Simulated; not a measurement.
# AlH2Cl2F: results and run times by method

AlH2Cl2F has 6 atoms, and is taken here as neutral and with spin multiplicity 1. A geometry optimisation at the r²SCANh/def2-SVP level (78 basis functions) finished in 33 s, on 2 threads of an Intel Xeon Platinum 8488C (Sapphire Rapids). Every run below took under a minute.

Neighbour distances at the start: Al–Cl 2.06 Å, Al–F 1.72 Å, H–H 0.70 Å. No bond of normal length joins AlCl2F and H2, which come within 2.19 Å. Geometry optimisation, computed with an electronic-structure code. Settings: def2-SVP (78 functions); unrestricted. r²SCANh took 33 s on 2 threads of an Intel Xeon Platinum 8488C (Sapphire Rapids). Result: energy −1263.48681 hartree, dipole 1.75 D.

Neighbour distances at the start: Al–Cl 2.09 Å, Al–F 1.68 Å, H–H 0.72 Å. No bond of normal length joins AlCl2F and H2, which come within 2.13 Å. Geometry optimisation, run with an electronic-structure code. Settings: def2-SVP (78 functions). PBE took 32 s on 1 thread of an Arm Neoverse N1. Result: energy −1262.99684 hartree, dipole 1.61 D.

The r²SCANh run was launched with `dft run input.yaml --threads 2 --pin off --max-ram 3072MiB --backend cpu --events-out ev --progress --plain --runs-dir out`.

Times are wall-clock times, each measured once on a shared host, where other jobs can slow it. The times of the program are those of a development build of December 2026. Unless noted, its times include a search for a lower state from other starts. Results belong to these settings; their convergence is not shown here.
